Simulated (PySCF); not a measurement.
# How long does PBE0 take for C8H18GaN?

C8H18GaN (SMILES C=CCC1C[CH2][GaH2-][N+]1(C)C) has 28 atoms, and is taken here as neutral and with spin multiplicity 1. An NMR calculation at the PBE0/pcSseg-1 level (284 basis functions) finished in 3.1 min in PySCF, on 1 thread of an Arm Neoverse N1. Every run below took under five minutes.

Neighbour distances include: Ga–N 2.18 Å, Ga–C 2.00 Å, C–N 1.46 to 1.49 Å, C–C 1.33 to 1.53 Å. NMR calculations, run with PySCF 2.14.0 (with in-house routines). Settings: pcSseg-1 (284 functions); density fitting. Hardware for each run: 1 thread of an Arm Neoverse N1.

| Method | Mean C shielding (ppm) | Mean H shielding (ppm) | HOMO–LUMO gap (eV) | Wall time | Notes |
| --- | --- | --- | --- | --- | --- |
| PBE | 116.7 | 28.37 | 4.54 | 3.6 min |  |
| PBE0 | 122.2 | 28.54 | 6.78 | 3.1 min | also field gradients |

No cost ratio is given, since the runs differ in settings.

Each time is the wall time of a single run on a shared host, where other jobs can slow it. The results hold for the settings shown, and need not be converged.
